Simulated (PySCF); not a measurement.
# What r²SCAN and MP2 cost for CH8Si2Te

CH8Si2Te (SMILES C[SiH2][Te][SiH3]) has 12 atoms, and is taken here as neutral and with spin multiplicity 1. A run at the MP2/STO-3G level (58 basis functions) needed 31 s in PySCF, on 1 thread of an Intel Xeon at 2.5 GHz (Skylake/Cascade Lake). Every run below took under five minutes.

Neighbour distances: Si–Te 2.49 to 2.50 Å, Si–C 1.87 Å, Si–H 1.48 to 1.49 Å, C–H 1.09 Å. Single points with forces, run with PySCF 2.14.0. Each one ran with 1 thread of an Intel Xeon at 2.5 GHz (Skylake/Cascade Lake).

| Method | Basis | Energy (hartree) | Correlation energy (hartree) | HOMO–LUMO gap (eV) | Dipole (D) | Wall time | Notes |
| --- | --- | --- | --- | --- | --- | --- | --- |
| r²SCAN | STO-3G (58 functions) | −7164.14678 | – | 5.68 | 2.62 | 87 s |  |
| HF | def2-SVP (116 functions) | −887.21677 | – | 11.51 | 1.63 | 69 s | core potential |
| PBE0 | def2-SVP (116 functions) | −889.45927 | – | 6.00 | 1.45 | 2.7 min | core potential |
| MP2 | STO-3G (58 functions) | −7160.62867 | −0.14561 | – | – | 31 s | 29 frozen orbitals |

No ratio to r²SCAN/STO-3G is drawn for PBE0/def2-SVP or MP2/STO-3G, because of different settings or possibly different loads on the hosts. A busy host probably lengthened the run of HF/def2-SVP.

The MP2/STO-3G run was launched with `OMP_NUM_THREADS=1 python run.py`.

Times are wall-clock times, each measured once on a host shared with other jobs, which makes it rough. The results hold for the settings shown, and need not be converged.
